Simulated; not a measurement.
# The cost of calculations on CH4O2S2W

CH4O2S2W (SMILES C[O][W]([OH])(=[S])=[S]) has 10 atoms, and is taken here as neutral and with spin multiplicity 3, which need not be its ground state. A run at the PBE0/def2-SVPD level (187 basis functions) took 50 s, on 2 threads of an Arm Neoverse V1. Every run below took under a minute.

Neighbour distances include: W–S 2.13 to 2.14 Å, W–O 1.85 to 1.88 Å, C–O 1.40 Å, O–H 0.96 Å. Single point, run with an electronic-structure code. Settings: def2-SVPD (187 functions); unrestricted; core potential. PBE0 took 50 s on 2 threads of an Arm Neoverse V1. Result: energy −1053.65135 hartree.

Another geometry was used too. Neighbour distances include: W–S 2.19 Å, W–O 1.80 to 1.83 Å, C–O 1.40 Å, O–H 0.97 Å. Single point, computed with an electronic-structure code. Settings: def2-SVP (130 functions); unrestricted; no search from other starts; core potential. r²SCAN-D4 took 8.1 s on 2 threads of an Arm Neoverse V1. Result: energy −1054.02887 hartree.

The PBE0/def2-SVPD run was launched with `dft run input.yaml --threads 2 --pin off --max-ram 6090MiB --events-out events.jsonl --progress --plain --runs-dir runs`.

Times are wall-clock times, each measured once on a shared host, where other jobs can slow it. The program was a development build of December 2026, and later builds may differ in speed. Unless noted, its times include a search for a lower state from other starts. Results belong to these settings; their convergence is not shown here.
